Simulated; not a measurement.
# How long does PBE0 take for C7H9NO?

C7H9NO (SMILES N#CC1CCCC(=O)C1) has 18 atoms, and is taken here as neutral and with spin multiplicity 1. A geometry optimisation at the PBE0-D4/def2-TZVP level (333 basis functions) needed 3.7 min, on 4 threads of an Arm Neoverse N1.

Neighbour distances at the start: C–O 1.22 Å, C–N 1.17 Å, C–C 1.47 to 1.55 Å, C–H 1.11 Å. Geometry optimisations, computed with an electronic-structure code.

| Method | Basis | Energy (hartree) | Dipole (D) | Wall time | Hardware |
| --- | --- | --- | --- | --- | --- |
| PBE-D4 | def2-SVP (171 functions) | −401.35136 | 3.50 | 21 s | 4 threads, Intel Xeon at 2.5 GHz (Skylake/Cascade Lake) |
| HF | 6-31G* (153 functions) | −399.63736 | 3.84 | 56 s | 4 threads, Intel Xeon at 2.5 GHz (Skylake/Cascade Lake) |
| PBE0-D4 | def2-TZVP (333 functions) | −401.82242 | 3.81 | 3.7 min | 4 threads, Arm Neoverse N1 |

No ratio to PBE-D4/def2-SVP is drawn for PBE0-D4/def2-TZVP, since the runs differ in hardware and settings.

The PBE0-D4/def2-TZVP run was launched with `dft run input.yaml --threads 4 --pin off --max-ram 10240MiB --backend cpu --events-out ev --progress --plain --runs-dir out`.

Times are wall-clock times, each measured once on a host shared with other jobs, which makes it rough. The times of the program are those of a development build of December 2026. Unless noted, its times include a search for a lower state from other starts. Results belong to these settings; their convergence is not shown here.
